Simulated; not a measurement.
# C4H9GeN: results and run times by method

C4H9GeN (SMILES C=C1[CH2][GeH]([NH2])[CH2]1) has 15 atoms, and is taken here as neutral and with spin multiplicity 1. A run at the r²SCAN-D4/def2-SVP level (147 basis functions) finished in 2.0 s, on 4 threads of an Arm Neoverse V1.

Neighbour distances include: Ge–N 1.82 Å, Ge–C 2.00 to 2.02 Å, C–C 1.32 to 1.51 Å, Ge–H 1.52 Å. Single points, computed with an electronic-structure code. Each one ran with 4 threads of an Arm Neoverse V1.

| Method | Basis | Energy (hartree) | Wall time | Notes |
| --- | --- | --- | --- | --- |
| r²SCAN-D4 | def2-SVP (147 functions) | −2289.00690 | 2.0 s | no search from other starts |
| HF | STO-3G (52 functions) | −2260.33457 | 0.22 s |  |

No cost ratio is given, since the runs differ in settings.

The r²SCAN-D4/def2-SVP run was launched with `dft run input.yaml --threads 4 --pin off --max-ram 7830MiB --events-out events.jsonl --progress --plain --runs-dir runs`.

Each time is the wall time of a single run on a shared host, where other jobs can slow it. The program was a development build of December 2026, and later builds may differ in speed. Unless noted, its times include a search for a lower state from other starts. The results hold for the settings shown, and need not be converged.
